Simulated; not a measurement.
# C3H3ClF2O: results and run times by method

C3H3ClF2O (SMILES C=C(Cl)OC(F)F) has 10 atoms, and is taken here as neutral and with spin multiplicity 1. A run at the r²SCAN-D4/def2-SVP level (117 basis functions) needed 2.4 s, on 2 threads of an Intel Xeon at 2.7 GHz. Every run below took under ten seconds.

Neighbour distances include: C–Cl 1.71 Å, C–F 1.33 to 1.35 Å, C–O 1.36 to 1.37 Å, C–C 1.32 Å. Single points, computed with an electronic-structure code. Each one ran with 2 threads of an Intel Xeon at 2.7 GHz.
- r²SCAN-D4 (def2-SVP, 117 functions; no search from other starts): 2.4 s; energy −850.54553 hartree
- HF (STO-3G, 42 functions): 0.47 s; energy −838.40986 hartree

No ratio is drawn from the two times, since the runs differ in settings.

The r²SCAN-D4/def2-SVP run was launched with `dft run input.yaml --threads 2 --pin off --max-ram 4350MiB --events-out events.jsonl --progress --plain --runs-dir runs`.

Each time is the wall time of a single run on a shared host, where other jobs can slow it. The program was a development build of December 2026, and later builds may differ in speed. Unless noted, its times include a search for a lower state from other starts. The results hold for the settings shown, and need not be converged.
